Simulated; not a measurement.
LiLuO2: results and run times by method

The system is a crystal of composition LiLuO2. A run at the HSE06 level (8 atoms, 6×6×6 k mesh) finished in 3.6 min, on 4 threads of an Arm Neoverse V2. Every run below took under five minutes.

Cell: 8 atoms, space group I4_1/amd, edges of 5.864 Å, angles of 136.4°, 136.4° and 63.4°, 11.83 Å³ per atom. Single points with forces, stress and bands on a path, run with an electronic-structure code. Settings: no spin polarisation. Each one ran with 4 threads of an Arm Neoverse V2.

Method  Basis        k mesh  Gap (eV)  Pressure (GPa)  Largest force (eV/Å)  Wall time  Notes
PBE     PAW, 420 eV  8×8×8   4.01      3.5             0.081                 8.2 s      also fields on a grid
r²SCAN  PAW, 500 eV  8×8×8   4.62      0.0             0.002                 11 s       also fields on a grid
HSE06   PAW, 420 eV  6×6×6   5.89      1.0             0.004                 3.6 min
PBE0    PAW, 420 eV  6×6×6   6.61      1.0             0.007                 3.7 min

No ratio to PBE is drawn for r²SCAN, HSE06 or PBE0, since the runs differ in settings.

Starting cell: 8 atoms, space group I4_1/amd, edges of 5.961 Å, angles of 136.9°, 136.9° and 62.6°, 12.20 Å³ per atom. Relaxation of cell and atoms, computed with an electronic-structure code. Settings: plane waves to 500 eV with PAW; an 8×8×8 k mesh; no spin polarisation. r²SCAN took 43 s on 4 threads of an Arm Neoverse V2. Result: relaxed volume 11.83 Å³/atom, gap 4.62 eV.

The HSE06 run was launched with:
    dft run input.yaml --threads 4 --pin off --max-ram 5529MiB --backend cpu --events-out ev --progress --plain --runs-dir out

Each time is the wall time of a single run on a host shared with other jobs, which makes it rough. The times of the program are those of a development build of December 2026. Gaps are read on the k mesh, which can miss the band edges. The results hold for the settings shown, and need not be converged.
